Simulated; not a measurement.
# What r²SCAN and CCSD(T) cost for C3H7Ge

C3H7Ge has 11 atoms, and is taken here with a charge of +1 and with spin multiplicity 1. A run at the CCSD(T)/def2-SVP level (109 basis functions) needed 12 s, on 2 threads of an Arm Neoverse V1. Every run below took under a minute.

Neighbour distances: Ge–C 1.95 Å, C–C 1.53 to 1.55 Å, C–H 1.10 to 1.12 Å. Single points, run with an electronic-structure code. Each one ran with 2 threads of an Arm Neoverse V1.
- MP2 (def2-TZVPP, 239 functions; 12 frozen orbitals): 6.6 s; energy −2193.53455 hartree, correlation energy −0.72907 hartree
- CCSD(T) (def2-SVP, 109 functions; 12 frozen orbitals): 12 s; energy −2193.09741 hartree, correlation energy −0.68611 hartree

No ratio is drawn from the two times, since the runs differ in settings.

Another geometry was used too. Neighbour distances: Ge–C 2.00 Å, C–C 1.53 to 1.55 Å, C–H 1.09 to 1.11 Å. Single point, run with an electronic-structure code. Settings: def2-SVP (109 functions); no search from other starts. r²SCAN-D4 took 2.2 s on 2 threads of an Arm Neoverse V1. Result: energy −2194.78723 hartree.

The CCSD(T)/def2-SVP run was launched with `dft run input.yaml --threads 2 --pin off --max-ram 4350MiB --events-out events.jsonl --progress --plain --runs-dir runs`.

Each time is the wall time of a single run on a host shared with other jobs, which makes it rough. The times of the program are those of a development build of December 2026. Unless noted, its times include a search for a lower state from other starts. Results belong to these settings; their convergence is not shown here.
